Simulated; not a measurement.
# What r²SCAN and PBE0 cost for CH3BeN

CH3BeN (SMILES [BeH][N]=C) has 6 atoms, and is taken here as neutral and with spin multiplicity 3, which need not be its ground state. A run at the PBE0/def2-TZVPD level (123 basis functions) finished in 9.3 s, on 1 thread of an AMD EPYC (Zen 3).

Neighbour distances: C–N 1.25 Å, Be–N 1.49 Å, C–H 1.11 Å, Be–H 1.32 Å. Single point, computed with an electronic-structure code. Settings: def2-TZVPD (123 functions); unrestricted. PBE0 took 9.3 s on 1 thread of an AMD EPYC (Zen 3). Result: energy −109.19547 hartree.

Another geometry was used too. Neighbour distances: C–N 1.25 Å, Be–N 1.49 Å, C–H 1.11 Å, Be–H 1.33 Å. Single point, run with an electronic-structure code. Settings: def2-SVP (52 functions); unrestricted; no search from other starts. r²SCAN-D4 took 2.9 s on 1 thread of an Arm Neoverse N1. Result: energy −109.14825 hartree.

The PBE0/def2-TZVPD run was launched with `dft run input.yaml --threads 1 --pin off --max-ram 2610MiB --events-out events.jsonl --progress --plain --runs-dir runs`.

Each time is the wall time of a single run on a host shared with other jobs, which makes it rough. The times of the program are those of a development build of December 2026. Unless noted, its times include a search for a lower state from other starts. The results hold for the settings shown, and need not be converged.
